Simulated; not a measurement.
# InGa31N32 at 2 levels of theory: results, times and hardware

The system is a supercell of composition InGa31N32 with a charge of +1 per cell. A run at the HSE06 level (64 atoms, 1×1×1 shifted k mesh) finished in 99 s, on one NVIDIA GB300 GPU and 8 threads of an Arm Neoverse V2. Every run below took under five minutes.

Cell: 64 atoms, edges of 8.996 Å, angles of 90°, 11.38 Å³ per atom. Single point with forces, populations and analysis of states, computed with an electronic-structure code. Settings: plane waves to 420 eV with PAW; a 1×1×1 shifted k mesh; spin-polarised; symmetry off. HSE06 took 99 s on one NVIDIA GB300 GPU and 8 threads of an Arm Neoverse V2. Result: gap 0.34 eV, largest force 0.188 eV/Å, net moment 1.00 μB.

At one k point in this cell, the results of HSE06 may be off.

Starting cell: 64 atoms, edges of 8.996 Å, angles of 90°, 11.38 Å³ per atom. Its atoms' positions may differ from those above. Relaxation of the atoms, run with an electronic-structure code. Further output: populations. Settings: plane waves to 420 eV with PAW; a 1×1×1 shifted k mesh; spin-polarised; symmetry off. PBEsol took 7.2 s on one NVIDIA GB300 GPU and 8 threads of an Arm Neoverse V2. Result: no gap, net moment 0.98 μB.

The HSE06 run was launched with `dft run in.yaml --threads 8 --pin off --max-ram 118750MiB --runs-dir r --events-out ev --progress --plain --backend cuda --devices 0,`.

Each time is the wall time of a single run on a host shared with other jobs, which makes it rough. Other jobs may have used the GPU too. The program was a development build of December 2026, and later builds may differ in speed. With spin, its times can include a search for a lower state. Gaps lie between the cell's highest filled and lowest empty level on the k mesh. The 1×1×1 mesh is coarse, and a denser one would cost more. Results belong to these settings; their convergence is not shown here.
